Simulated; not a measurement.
# How long does r²SCAN take for GdRh2?

The system is a crystal of composition GdRh2. A relaxation of cell and atoms at the r²SCAN level (6 atoms, 10×10×10 k mesh) finished in 10 min, on 1 thread of an Arm Neoverse V1.

Starting cell: 6 atoms, space group Fd-3m, edges of 5.325 Å, angles of 60°, 17.80 Å³ per atom. Relaxations of cell and atoms, run with an electronic-structure code. Further output: populations. Settings: a 10×10×10 k mesh; spin-polarised. Hardware for each run: 1 thread of an Arm Neoverse V1.

| Method | Basis | Relaxed volume (Å³/atom) | Gap (eV) | Net moment (μB) | Wall time |
| --- | --- | --- | --- | --- | --- |
| PBE | PAW, 420 eV | 18.11 | none | 14.03 | 4.5 min |
| r²SCAN | PAW, 500 eV | 17.74 | none | 14.09 | 10 min |

No cost ratio is given, since the runs differ in settings.

The r²SCAN run was launched with `dft run input.yaml --threads 1 --pin off --max-ram 2560MiB --backend cpu --events-out ev --progress --plain --runs-dir out`.

Times are wall-clock times, each measured once on a host shared with other jobs, which makes it rough. The program was a development build of December 2026, and later builds may differ in speed. With spin, its times can include a search for a lower state. Some runs may not have reached the lowest state. The results hold for the settings shown, and need not be converged.
